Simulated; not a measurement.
# CH3F3Ge: results and run times by method

CH3F3Ge has 8 atoms, and is taken here with a charge of +1 and with spin multiplicity 2. A run at the PBE0-D4/def2-TZVP level (190 basis functions) needed 5.5 s, on 4 threads of an Arm Neoverse V1, building on an earlier run. Every run below took under ten seconds.

Neighbour distances: Ge–F 1.72 Å, Ge–C 1.91 Å, C–H 1.10 Å. Single points, run with an electronic-structure code. Settings: def2-TZVP (190 functions); unrestricted; no search from other starts; started from an earlier run. Each one ran with 4 threads of an Arm Neoverse V1.

| Method | Energy (hartree) | Wall time |
| --- | --- | --- |
| PBE-D4 | −2415.63379 | 3.4 s |
| r²SCAN-D4 | −2416.12432 | 6.5 s |
| PBE0-D4 | −2415.66984 | 5.5 s |

No ratio to PBE-D4 is drawn for r²SCAN-D4 or PBE0-D4, because of a start from an earlier run.

The PBE0-D4 run was launched with `dft run in.yaml --threads 4 --pin off --events-out ev --progress --plain --max-ram 3916MiB`.

Times are wall-clock times, each measured once on a host shared with other jobs, which makes it rough. The times of the program are those of a development build of December 2026. Results belong to these settings; their convergence is not shown here.
